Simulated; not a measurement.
# How long does r²SCAN take for CH2Al2ClF?

CH2Al2ClF has 7 atoms, and is taken here as neutral and with spin multiplicity 3, which need not be its ground state. A run at the r²SCAN-D4/def2-SVP level (92 basis functions) took 9.0 s, on 1 thread of an Intel Xeon at 2.5 GHz (Skylake/Cascade Lake). Every run below took under ten seconds.

Neighbour distances include: Al–Cl 2.03 Å, Al–Al 2.65 Å, Al–F 1.67 Å, Al–C 1.99 to 2.00 Å. Single points, run with an electronic-structure code. Settings: unrestricted. Each one ran with 1 thread of an Intel Xeon at 2.5 GHz (Skylake/Cascade Lake).
- r²SCAN-D4 (def2-SVP, 92 functions; no search from other starts): 9.0 s; energy −1083.69459 hartree
- HF (STO-3G, 39 functions): 1.3 s; energy −1069.20917 hartree

No cost ratio is given, since the runs differ in settings.

The r²SCAN-D4/def2-SVP run was launched with `dft run input.yaml --threads 1 --pin off --max-ram 2610MiB --events-out events.jsonl --progress --plain --runs-dir runs`.

Each time is the wall time of a single run on a host shared with other jobs, which makes it rough. The times of the program are those of a development build of December 2026. Unless noted, its times include a search for a lower state from other starts. Results belong to these settings; their convergence is not shown here.
